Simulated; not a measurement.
# How long does CCSD(T) take for C4H6BN?

C4H6BN (SMILES NB1C=CC=C1) has 12 atoms, and is taken here as neutral and with spin multiplicity 1. A run at the CCSD(T)/def2-SVP level (114 basis functions) finished in 11 s, on 2 threads of an Intel Xeon at 2.7 GHz. Every run below took under a minute.

Neighbour distances include: C–C 1.35 to 1.50 Å, B–N 1.39 Å, B–C 1.59 Å, N–H 1.01 Å. Single points, run with an electronic-structure code. Each run used 2 threads of an Intel Xeon at 2.7 GHz.

| Method | Basis | Energy (hartree) | Correlation energy (hartree) | HOMO–LUMO gap (eV) | Dipole (D) | Wall time | Notes |
| --- | --- | --- | --- | --- | --- | --- | --- |
| PBE0 | def2-SVPD (168 functions) | −235.20063 | – | 4.42 | 1.63 | 5.4 s | also forces |
| MP2 | def2-TZVPP (270 functions) | −235.12874 | −0.93252 | – | – | 9.9 s | 6 frozen orbitals |
| CCSD(T) | def2-SVP (114 functions) | −234.78441 | −0.84766 | – | – | 11 s | 6 frozen orbitals |

No ratio to PBE0/def2-SVPD is drawn for MP2/def2-TZVPP or CCSD(T)/def2-SVP, since the runs differ in settings.

Another geometry was used too. Neighbour distances include: C–C 1.34 to 1.48 Å, B–N 1.38 Å, B–C 1.58 Å, N–H 1.01 Å. Single point, computed with an electronic-structure code. Settings: def2-SVP (114 functions); no search from other starts. r²SCAN-D4 took 1.6 s on 2 threads of an Intel Xeon at 2.7 GHz. Result: energy −235.32535 hartree, HOMO–LUMO gap 2.75 eV.

The CCSD(T)/def2-SVP run was launched with `dft run input.yaml --threads 2 --pin off --max-ram 5220MiB --events-out events.jsonl --progress --plain --runs-dir runs`.

Each time is the wall time of a single run on a host shared with other jobs, which makes it rough. The program was a development build of December 2026, and later builds may differ in speed. Unless noted, its times include a search for a lower state from other starts. Results belong to these settings; their convergence is not shown here.
